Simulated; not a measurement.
C4H7BS at 3 levels of theory: results, times and hardware

C4H7BS (SMILES BC(S)=CC=C) has 13 atoms, and is taken here as neutral and with spin multiplicity 1. A run at the CCSD(T)/def2-SVP level (123 basis functions) took 45 s, on 2 threads of an AMD EPYC (Zen 3). Every run below took under a minute.

Neighbour distances include: C–S 1.78 Å, C–C 1.35 to 1.44 Å, B–C 1.54 Å, S–H 1.35 Å. Single points, computed with an electronic-structure code. Each one ran with 2 threads of an AMD EPYC (Zen 3).

Method   Basis                       Energy (hartree)  Correlation energy (hartree)  Wall time  Notes
MP2      def2-TZVPP (295 functions)  −578.70522        −0.91995                      30 s       10 frozen orbitals
CCSD(T)  def2-SVP (123 functions)    −578.28961        −0.84115                      45 s       10 frozen orbitals

No cost ratio is given, since the runs differ in settings.

Another geometry was used too. Neighbour distances include: C–S 1.79 Å, C–C 1.34 to 1.43 Å, B–C 1.53 Å, S–H 1.33 Å. Single point, computed with an electronic-structure code. Settings: def2-SVP (123 functions); no search from other starts. r²SCAN-D4 took 6.0 s on 2 threads of an AMD EPYC (Zen 3). Result: energy −579.21550 hartree, HOMO–LUMO gap 2.24 eV.

The CCSD(T)/def2-SVP run was launched with:
    dft run input.yaml --threads 2 --pin off --max-ram 5220MiB --events-out events.jsonl --progress --plain --runs-dir runs

Times are wall-clock times, each measured once on a host shared with other jobs, which makes it rough. The times of the program are those of a development build of December 2026. Unless noted, its times include a search for a lower state from other starts. Results belong to these settings; their convergence is not shown here.
